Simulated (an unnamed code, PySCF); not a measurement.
How long does CCSD(T) take for C2H9AlS?

C2H9AlS (SMILES C[S+](C)[AlH3-]) has 13 atoms, and is taken here as neutral and with spin multiplicity 1. A run at the CCSD(T)/def2-TZVPP level (272 basis functions) finished in 1.7 min in the unnamed code, on 4 threads of an Arm Neoverse V2.

Neighbour distances: Al–S 2.44 Å, C–S 1.80 Å, Al–H 1.60 to 1.61 Å, C–H 1.09 Å. Single points, computed with the unnamed code. Hardware for each run: 4 threads of an Arm Neoverse V2.

Method     Basis                       Energy (hartree)  Correlation energy (hartree)  HOMO–LUMO gap (eV)  Dipole (D)  Wall time  Notes
BLYP-D4    def2-TZVPP (272 functions)  −722.24972        –                             5.42                –           1.9 s
revPBE-D4  def2-TZVPP (272 functions)  −722.16769        –                             5.43                –           1.8 s
B97M-V     def2-TZVPP (272 functions)  −722.14409        –                             6.01                –           8.0 s
r²SCAN-D4  def2-TZVPP (272 functions)  −722.18475        –                             5.98                4.83        4.1 s      also forces
HF         def2-TZVP (190 functions)   −720.46284        –                             –                   4.98        1.4 s      also forces
HSE06-D4   def2-TZVPP (272 functions)  −721.92012        –                             6.84                –           2.8 s
PBE0-D4    def2-TZVPP (272 functions)  −721.94017        –                             7.63                –           2.6 s
ωB97X-V    def2-TZVPP (272 functions)  −722.17077        –                             12.19               –           7.0 s
PBE-QIDH   def2-TZVPP (272 functions)  −721.74956        –                             –                   –           4.6 s      12 frozen orbitals
MP2        def2-QZVPP (524 functions)  −721.17720        −0.68879                      –                   –           19 s       12 frozen orbitals
RPA@PBE    def2-TZVPP (272 functions)  −721.57214        −1.15809                      –                   –           4.2 s      12 frozen orbitals
CCSD(T)    def2-TZVPP (272 functions)  −721.19943        −0.73384                      –                   –           1.7 min    12 frozen orbitals

At the same numerical settings on the same kind of machine, PBE-QIDH/def2-TZVPP took about 2.4 times as long as BLYP-D4/def2-TZVPP, RPA@PBE/def2-TZVPP about 2.1 times and CCSD(T)/def2-TZVPP about 51 times. No ratio to BLYP-D4/def2-TZVPP is drawn for r²SCAN-D4/def2-TZVPP or MP2/def2-QZVPP, since the runs differ in settings.

Another geometry was used too. Neighbour distances: Al–S 2.47 Å, C–S 1.80 Å, Al–H 1.60 to 1.61 Å, C–H 1.10 Å. NMR calculations, computed with PySCF 2.14.0 (with in-house routines). Settings: pcSseg-2 (284 functions); density fitting. Each one ran with 1 thread of an Arm Neoverse V2.

Method  Mean C shielding (ppm)  Mean H shielding (ppm)  HOMO–LUMO gap (eV)
PBE     153.4                   28.36                   5.31
PBE0    159.9                   28.48                   7.48

The CCSD(T)/def2-TZVPP run was launched with:
    dft run in.yaml --threads 4 --pin off --events-out ev --progress --plain --max-ram 10444MiB

Times are wall-clock times, each measured once on a host shared with other jobs, which makes it rough. The times of the unnamed code are those of a development build of December 2026. Unless noted, its times include a search for a lower state from other starts. Results belong to these settings; their convergence is not shown here.
